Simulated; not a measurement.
# Timings for BSi2H3O: r²SCAN and PBE0

BSi2H3O (SMILES B1O[Si][SiH2]1) has 7 atoms, and is taken here as neutral and with spin multiplicity 3, which need not be its ground state. A run at the PBE0/def2-TZVPD level (190 basis functions) finished in 7.5 s, on 2 threads of an Arm Neoverse V1. Every run below took under ten seconds.

Neighbour distances include: Si–Si 2.42 Å, Si–O 1.74 Å, B–Si 2.02 Å, B–O 1.38 Å. Single point, run with an electronic-structure code. Settings: def2-TZVPD (190 functions); unrestricted. PBE0 took 7.5 s on 2 threads of an Arm Neoverse V1. Result: energy −680.50608 hartree.

Another geometry was used too. Neighbour distances include: Si–Si 2.38 Å, Si–O 1.72 Å, B–Si 1.98 Å, B–O 1.35 Å. Single point, computed with an electronic-structure code. Settings: def2-SVP (79 functions); unrestricted; no search from other starts. r²SCAN-D4 took 2.4 s on 2 threads of an Arm Neoverse V1. Result: energy −680.44227 hartree.

The PBE0/def2-TZVPD run was launched with `dft run input.yaml --threads 2 --pin off --max-ram 4350MiB --events-out events.jsonl --progress --plain --runs-dir runs`.

Each time is the wall time of a single run on a host shared with other jobs, which makes it rough. The times of the program are those of a development build of December 2026. Unless noted, its times include a search for a lower state from other starts. The results hold for the settings shown, and need not be converged.
